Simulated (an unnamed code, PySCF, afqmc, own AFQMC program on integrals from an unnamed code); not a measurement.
# The cost of calculations on CH4GaO

CH4GaO has 7 atoms, and is taken here as neutral and with spin multiplicity 2. A run at the CCSD(T)/def2-QZVPP level (323 basis functions) needed 41 s in the unnamed code, on one NVIDIA H100 GPU and 1 thread of an AMD EPYC 7R13 (Zen 3).

Neighbour distances: Ga–O 1.79 Å, C–O 1.40 Å, Ga–H 1.61 Å, C–H 1.11 Å. Single points, run with the unnamed code. Settings: unrestricted. Hardware for each run: one NVIDIA H100 GPU and 1 thread of an AMD EPYC 7R13 (Zen 3).

| Method | Basis | Energy (hartree) | Correlation energy (hartree) | Wall time | Notes |
| --- | --- | --- | --- | --- | --- |
| PBE | def2-TZVP (134 functions) | −2040.17175 | – | 3.9 s |  |
| r²SCAN | def2-TZVP (134 functions) | −2040.52816 | – | 4.2 s |  |
| B3LYP | def2-TZVP (134 functions) | −2040.65780 | – | 3.5 s |  |
| PBE0 | def2-TZVP (134 functions) | −2040.21542 | – | 4.3 s |  |
| ωB97M-V | def2-TZVP (134 functions) | −2040.44392 | – | 8.5 s |  |
| B2PLYP | def2-TZVP (134 functions) | −2040.09651 | – | 6.5 s | 16 frozen orbitals |
| CCSD(T) | def2-TZVPP (166 functions) | −2038.85145 | −0.51812 | 15 s | 16 frozen orbitals |
| CCSD(T) | def2-QZVPP (323 functions) | −2038.92904 | −0.54923 | 41 s | 16 frozen orbitals |
| CCSDT(Q) | def2-SVP (80 functions) | −2038.36847 | −0.42235 | 41 s | 16 frozen orbitals |

No ratio to PBE/def2-TZVP is drawn for the higher levels, because of different settings or searches for a lower state.

The geometry is the same as above. Single point, computed with afqmc (an in-house AFQMC program). Settings: def2-SVP (80 functions); unrestricted; 17 correlated electrons; integrals made beforehand. AFQMC/CISD (phaseless, with the CISD trial state; statistical error 0.25 millihartree) result: energy −2038.36821 hartree.

Another geometry was used too. Neighbour distances: Ga–O 1.79 Å, Ga–H 1.60 Å, C–H 1.10 Å. No bond of normal length joins CH3 and GaHO, which come within 3.08 Å. The geometry need not be a minimum. Single points, computed with PySCF 2.14.0. Settings: aug-cc-pVDZ (118 functions); unrestricted. Each one ran with 1 thread of an Arm Neoverse V1.

| Method | Energy (hartree) | Dipole (D) | Notes |
| --- | --- | --- | --- |
| PBE | −2039.97778 | 3.75 |  |
| r²SCAN | −2040.32456 | 4.38 |  |
| PBE0 | −2040.00546 | 4.75 |  |
| B2PLYP | −2039.89390 | – | 11 frozen orbitals |

The CCSD(T)/def2-QZVPP run was launched with `dft run in.yaml --threads 1 --pin off --events-out ev --progress --plain --max-ram 16896MiB --backend cuda --devices 0, --max-vram 18GiB`.

Times are wall-clock times, each measured once on a shared host, where other jobs can slow it. Other jobs may have used the GPU too. The unnamed code was a development build of December 2026, and later builds may differ in speed. Unless noted, its times include a search for a lower state from other starts. Results belong to these settings; their convergence is not shown here.
